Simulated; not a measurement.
# What HF and r²SCAN cost for NaAlSi2H3Br

NaAlSi2H3Br has 8 atoms, and is taken here as neutral and with spin multiplicity 1. A run at the r²SCAN-D4/def2-SVP level (116 basis functions) took 3.9 s, on 2 threads of an Arm Neoverse V1. Every run below took under ten seconds.

Neighbour distances include: Al–Br 2.29 Å, Na–Br 2.89 Å, Si–Si 2.26 Å, Al–Si 2.51 to 2.52 Å. Single points, run with an electronic-structure code. Each run used 2 threads of an Arm Neoverse V1.

| Method | Basis | Energy (hartree) | Wall time | Notes |
| --- | --- | --- | --- | --- |
| r²SCAN-D4 | def2-SVP (116 functions) | −3558.86217 | 3.9 s | no search from other starts |
| HF | STO-3G (57 functions) | −3516.30749 | 0.36 s |  |

No cost ratio is given, since the runs differ in settings.

The r²SCAN-D4/def2-SVP run was launched with `dft run input.yaml --threads 2 --pin off --max-ram 4350MiB --events-out events.jsonl --progress --plain --runs-dir runs`.

Times are wall-clock times, each measured once on a shared host, where other jobs can slow it. The times of the program are those of a development build of December 2026. Unless noted, its times include a search for a lower state from other starts. Results belong to these settings; their convergence is not shown here.
